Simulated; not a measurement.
# Mg32S32F at 2 levels of theory: results, times and hardware

The system is a supercell of composition Mg32S32F with a charge of −1 per cell. A relaxation of the atoms at the HSE06 level (65 atoms, 1×1×1 shifted k mesh) finished in 20 s, on one NVIDIA GB200 GPU and 8 threads of an Arm Neoverse V2. Every run below took under a minute.

Starting cell: 65 atoms, edges of 11.303 Å, angles of 90°, 22.22 Å³ per atom. Relaxation of the atoms, computed with an electronic-structure code. Further output: populations and analysis of states. Settings: plane waves to 420 eV with PAW; a 1×1×1 shifted k mesh; no spin polarisation; symmetry off. HSE06 took 20 s on one NVIDIA GB200 GPU and 8 threads of an Arm Neoverse V2. Result: gap 5.17 eV.

Another structure of this composition, at the start: 65 atoms, edges of 10.364 Å, angles of 90°, 17.13 Å³ per atom. Relaxation of the atoms, computed with an electronic-structure code. Further output: populations. Settings: plane waves to 420 eV with PAW; a 1×1×1 shifted k mesh; no spin polarisation; symmetry off. PBEsol took 3.5 s on one NVIDIA GB200 GPU and 8 threads of an Arm Neoverse V2. Result: gap 3.32 eV.

The HSE06 run was launched with `dft run in.yaml --threads 8 --pin off --max-ram 118750MiB --runs-dir r --events-out ev --progress --plain --backend cuda --devices 0, --max-vram 170GiB`.

Times are wall-clock times, each measured once on a shared host, where other jobs can slow it. Other jobs may have used the GPU too. The program was a development build of December 2026, and later builds may differ in speed. Gaps lie between the cell's highest filled and lowest empty level on the k mesh. Results belong to these settings; their convergence is not shown here.
